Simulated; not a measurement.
# Timings for C2H5GeNO: PBE, CCSD(T) and more

C2H5GeNO has 10 atoms, and is taken here as neutral and with spin multiplicity 1. A run at the CCSD(T)/def2-TZVPP level (242 basis functions) took 3.5 min, on 4 threads of an Arm Neoverse V1. Every run below took under five minutes.

Neighbour distances include: Ge–O 1.84 Å, Ge–C 1.95 to 2.37 Å, C–O 1.37 Å, C–N 1.25 Å. Single points, run with an electronic-structure code. Hardware for each run: 4 threads of an Arm Neoverse V1.

| Method | Basis | Energy (hartree) | Correlation energy (hartree) | HOMO–LUMO gap (eV) | Dipole (D) | Wall time | Notes |
| --- | --- | --- | --- | --- | --- | --- | --- |
| PBE-D4 | def2-TZVPP (242 functions) | −2285.72378 | – | 4.87 | 3.21 | 2.8 s | also forces |
| r²SCAN-D4 | def2-TZVPP (242 functions) | −2286.15623 | – | 5.42 | 3.37 | 5.5 s | also forces |
| PBE0-D4 | def2-TZVPP (242 functions) | −2285.78217 | – | 7.03 | – | 3.5 s |  |
| ωB97M-V | def2-TZVPP (242 functions) | −2286.08331 | – | 11.10 | 3.61 | 13 s | also forces |
| ωB97X-V | def2-TZVPP (242 functions) | −2286.02000 | – | 11.41 | – | 8.5 s |  |
| B2PLYP | def2-TZVPP (242 functions) | −2285.74543 | – | – | – | 6.5 s | 13 frozen orbitals |
| MP2 | def2-QZVPP (467 functions) | −2284.77787 | −1.32913 | – | – | 26 s | 13 frozen orbitals |
| CCSD(T) | def2-TZVPP (242 functions) | −2284.47366 | −1.07631 | – | – | 3.5 min | 13 frozen orbitals |

On like hardware and at like settings, r²SCAN-D4/def2-TZVPP took about 2.0 times as long as PBE-D4/def2-TZVPP, and ωB97M-V/def2-TZVPP about 4.5 times. No ratio to PBE-D4/def2-TZVPP is drawn for the other higher levels, since the runs differ in settings.

Neighbour distances at the start include: Ge–O 1.88 Å, Ge–C 1.97 to 2.40 Å, C–O 1.38 Å, C–N 1.27 Å. Geometry optimisations, run with an electronic-structure code.

| Method | Basis | Energy (hartree) | Dipole (D) | Wall time | Hardware |
| --- | --- | --- | --- | --- | --- |
| r²SCAN-D4 | def2-SVP (113 functions) | −2285.65036 | 3.29 | 53 s | 1 thread, Arm Neoverse V2 |
| PBE0-D4 | def2-TZVP (202 functions) | −2285.78023 | 3.49 | 31 s | 4 threads, Arm Neoverse V1 |

No ratio is drawn from the two times, since the runs differ in hardware and settings.

The CCSD(T)/def2-TZVPP run was launched with `dft run in.yaml --threads 4 --pin off --events-out ev --progress --plain --max-ram 10444MiB`.

Times are wall-clock times, each measured once on a host shared with other jobs, which makes it rough. The program was a development build of December 2026, and later builds may differ in speed. Unless noted, its times include a search for a lower state from other starts. The results hold for the settings shown, and need not be converged.
